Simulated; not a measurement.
# What r²SCAN and CCSD(T) cost for C6H7BF2

C6H7BF2 (SMILES CC1=CC=CC1B(F)F) has 16 atoms, and is taken here as neutral and with spin multiplicity 1. A run at the CCSD(T)/def2-SVP level (161 basis functions) took 71 s, on 4 threads of an Arm Neoverse V1. Every run below took under five minutes.

Neighbour distances: B–F 1.32 Å, C–C 1.36 to 1.50 Å, B–C 1.57 Å, C–H 1.09 to 1.10 Å. Single points, run with an electronic-structure code. Each one ran with 4 threads of an Arm Neoverse V1.

| Method | Basis | Energy (hartree) | Correlation energy (hartree) | Wall time | Notes |
| --- | --- | --- | --- | --- | --- |
| MP2 | def2-TZVPP (377 functions) | −456.69181 | −1.55866 | 15 s | 9 frozen orbitals |
| CCSD(T) | def2-SVP (161 functions) | −455.95008 | −1.34479 | 71 s | 9 frozen orbitals |

No cost ratio is given, since the runs differ in settings.

Another geometry was used too. Neighbour distances: B–F 1.32 Å, C–C 1.34 to 1.51 Å, B–C 1.58 Å, C–H 1.07 to 1.09 Å. Single point, run with an electronic-structure code. Settings: def2-SVP (161 functions); no search from other starts. r²SCAN-D4 took 2.7 s on 4 threads of an Arm Neoverse V1. Result: energy −456.90992 hartree.

The CCSD(T)/def2-SVP run was launched with `dft run input.yaml --threads 4 --pin off --max-ram 7830MiB --events-out events.jsonl --progress --plain --runs-dir runs`.

Times are wall-clock times, each measured once on a host shared with other jobs, which makes it rough. The times of the program are those of a development build of December 2026. Unless noted, its times include a search for a lower state from other starts. The results hold for the settings shown, and need not be converged.
